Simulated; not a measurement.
# The cost of calculations on C2H10GeSSi

C2H10GeSSi (SMILES [CH3][GeH]([CH3])[S][SiH3]) has 15 atoms, and is taken here as neutral and with spin multiplicity 1. A run at the CCSD(T)/def2-SVP level (146 basis functions) needed 26 s, on 4 threads of an Arm Neoverse V1. Every run below took under a minute.

Neighbour distances include: Ge–S 2.26 Å, Ge–C 1.95 Å, Si–S 2.14 Å, Ge–H 1.54 Å. Single points, run with an electronic-structure code. Each one ran with 4 threads of an Arm Neoverse V1.

| Method | Basis | Energy (hartree) | Correlation energy (hartree) | Wall time | Notes |
| --- | --- | --- | --- | --- | --- |
| MP2 | def2-TZVPP (334 functions) | −2844.43487 | −0.92629 | 9.3 s | 21 frozen orbitals |
| CCSD(T) | def2-SVP (146 functions) | −2843.76162 | −0.84881 | 26 s | 21 frozen orbitals |

No cost ratio is given, since the runs differ in settings.

Another geometry was used too. Neighbour distances include: Ge–S 2.23 Å, Ge–C 1.98 to 1.99 Å, Si–S 2.14 Å, Ge–H 1.52 Å. Single point, computed with an electronic-structure code. Settings: def2-SVP (146 functions); no search from other starts. r²SCAN-D4 took 2.2 s on 4 threads of an Arm Neoverse V1. Result: energy −2846.32685 hartree.

The CCSD(T)/def2-SVP run was launched with `dft run input.yaml --threads 4 --pin off --max-ram 7830MiB --events-out events.jsonl --progress --plain --runs-dir runs`.

Times are wall-clock times, each measured once on a shared host, where other jobs can slow it. The times of the program are those of a development build of December 2026. Unless noted, its times include a search for a lower state from other starts. The results hold for the settings shown, and need not be converged.
